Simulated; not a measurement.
# The cost of calculations on C10H8N2

C10H8N2 (SMILES c1cc(-c2ccncc2)ccn1) has 20 atoms, and is taken here as neutral and with spin multiplicity 1. A run at the CCSD(T)/def2-TZVPP level (484 basis functions) took 2.1 min, on one NVIDIA H100 GPU and 4 threads of an AMD EPYC 7R13 (Zen 3).

Neighbour distances: C–N 1.33 Å, C–C 1.39 to 1.47 Å, C–H 1.08 to 1.09 Å. Single points, computed with an electronic-structure code. Each run used one NVIDIA H100 GPU and 4 threads of an AMD EPYC 7R13 (Zen 3).

| Method | Basis | Energy (hartree) | Correlation energy (hartree) | HOMO–LUMO gap (eV) | Wall time | Notes |
| --- | --- | --- | --- | --- | --- | --- |
| LDA | def2-TZVPP (484 functions) | −491.14942 | – | 3.25 | 11 s |  |
| revPBE-D4 | def2-TZVPP (484 functions) | −495.49866 | – | 3.43 | 11 s |  |
| B97M-V | def2-TZVPP (484 functions) | −495.57112 | – | 4.12 | 13 s |  |
| r²SCAN-D4 | def2-TZVPP (484 functions) | −495.28319 | – | 3.82 | 8.5 s | also forces |
| HSE06-D4 | def2-TZVPP (484 functions) | −494.96343 | – | 5.01 | 13 s |  |
| PBE0-D4 | def2-TZVPP (484 functions) | −494.99153 | – | 5.78 | 8.0 s |  |
| ωB97X-V | def2-TZVPP (484 functions) | −495.41143 | – | 10.11 | 16 s |  |
| B2PLYP | def2-TZVPP (484 functions) | −495.13926 | – | – | 15 s | 12 frozen orbitals |
| MP2 | def2-QZVPP (924 functions) | −494.50403 | −2.07240 | – | 17 s | 12 frozen orbitals |
| CCSD(T) | def2-TZVPP (484 functions) | −494.48957 | −2.07808 | – | 2.1 min | 12 frozen orbitals |

No ratio to LDA/def2-TZVPP is drawn for the higher levels, because of different settings or a GPU on a shared host.

The CCSD(T)/def2-TZVPP run was launched with `dft run in.yaml --threads 4 --pin off --events-out ev --progress --plain --max-ram 66560MiB --backend cuda --devices 0, --max-vram 37GiB`.

Each time is the wall time of a single run on a shared host, where other jobs can slow it. Other jobs may have used the GPU too. The times of the program are those of a development build of December 2026. Unless noted, its times include a search for a lower state from other starts. The results hold for the settings shown, and need not be converged.
